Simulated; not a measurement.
Al7P7 at 2 levels of theory: results, times and hardware

Al7P7 has 14 atoms, and is taken here with a charge of +1 and with spin multiplicity 2. A run at the PBE0-D4/def2-SVP level (252 basis functions) took 44 s, on 4 threads of an Arm Neoverse V1. Every run below took under a minute.

Neighbour distances: P–P 2.30 Å, Al–P 2.23 to 2.82 Å, Al–Al 2.55 to 2.99 Å. Single points, computed with an electronic-structure code. Settings: def2-SVP (252 functions); unrestricted; no search from other starts. Each one ran with 4 threads of an Arm Neoverse V1.

Method   Energy (hartree)  Wall time  Notes
PBE-D4   −4083.41631       25 s       started from an earlier run
PBE0-D4  −4083.75976       44 s

No ratio is drawn from the two times, since the runs differ in settings.

The PBE0-D4 run was launched with:
    dft run in.yaml --threads 4 --pin off --events-out ev --progress --plain --max-ram 6963MiB

Times are wall-clock times, each measured once on a host shared with other jobs, which makes it rough. The times of the program are those of a development build of December 2026. Results belong to these settings; their convergence is not shown here.
